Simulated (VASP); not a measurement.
# OsGe at 4 levels of theory: results, times and hardware

The system is a crystal of composition OsGe. A run at the HSE06 level (2 atoms, 5×5×5 k mesh) finished in 24 min in VASP, with 1 MPI rank on an Intel Xeon.

Starting cell: 2 atoms, space group R-3m, edges of 3.453 Å, angles of 63.9°, 15.79 Å³ per atom. Relaxations of cell and atoms, run with VASP 6.6.1. Settings: plane waves to 600 eV with PAW (Ge_d, Os); a 9×9×9 k mesh; no spin polarisation. Each run used 1 MPI rank on an Intel Xeon Platinum 8488C (Sapphire Rapids).

| Method | Relaxed volume (Å³/atom) | Gap (eV) | Wall time |
| --- | --- | --- | --- |
| PBE | 14.29 | none | 7.8 min |
| revPBE | 14.43 | none | 14 min |
| r²SCAN | 13.93 | none | 32 min |

No ratio to PBE is drawn for r²SCAN, since the runs differ in settings. The cell relaxes to 13.93 Å³ per atom with r²SCAN, against 14.29 with PBE. A busy host probably lengthened the run of PBE.

The cell is the same as at the start above. Single points with forces and stress, run with VASP 6.6.1. Settings: plane waves to 520 eV with PAW (Ge_d, Os); no spin polarisation.

| Method | k mesh | Gap (eV) | Pressure (GPa) | Wall time | Hardware | Notes |
| --- | --- | --- | --- | --- | --- | --- |
| PBE | 9×9×9 | none | 6.3 | 25 s | 1 MPI rank, Intel Xeon 6975P-C (Granite Rapids) |  |
| HSE06 | 5×5×5 | none | −1.1 | 24 min | 1 MPI rank, Intel Xeon | also fields on a grid |

No cost ratio is given, since the runs differ in hardware and settings. The time of HSE06 includes a first step with PBE, which took 9.1 s.

Each step of the HSE06 run was launched with `mpirun -np 1 vasp_std > vasp.out`.

Times are wall-clock times, each measured once on a host shared with other jobs, which makes it rough. The results hold for the settings shown, and need not be converged.
